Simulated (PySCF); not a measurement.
What ωB97X-D and PBE0 cost for C8H10Si

C8H10Si (SMILES c1ccc(C2C[SiH2]2)cc1) has 19 atoms, and is taken here as neutral and with spin multiplicity 1. An NMR calculation at the PBE0/pcSseg-1 level (210 basis functions) finished in 53 s in PySCF, on 1 thread of an AMD EPYC 7R43 (Zen 3).

Neighbour distances: Si–C 1.86 to 1.89 Å, C–C 1.39 to 1.54 Å, Si–H 1.48 Å, C–H 1.09 to 1.10 Å. NMR calculations, computed with PySCF 2.14.0 (with in-house routines). Settings: pcSseg-1 (210 functions); density fitting. Each run used 1 thread of an AMD EPYC 7R43 (Zen 3).

Method   Mean C shielding (ppm)  Mean H shielding (ppm)  HOMO–LUMO gap (eV)  Wall time  Notes
PBE0     81.7                    26.50                   5.86                53 s       continuum solvent, acetone; also field gradients
ωB97X-D  81.4                    26.80                   9.28                62 s

No ratio is drawn from the two times, since the runs differ in settings.

Times are wall-clock times, each measured once on a shared host, where other jobs can slow it. The results hold for the settings shown, and need not be converged.
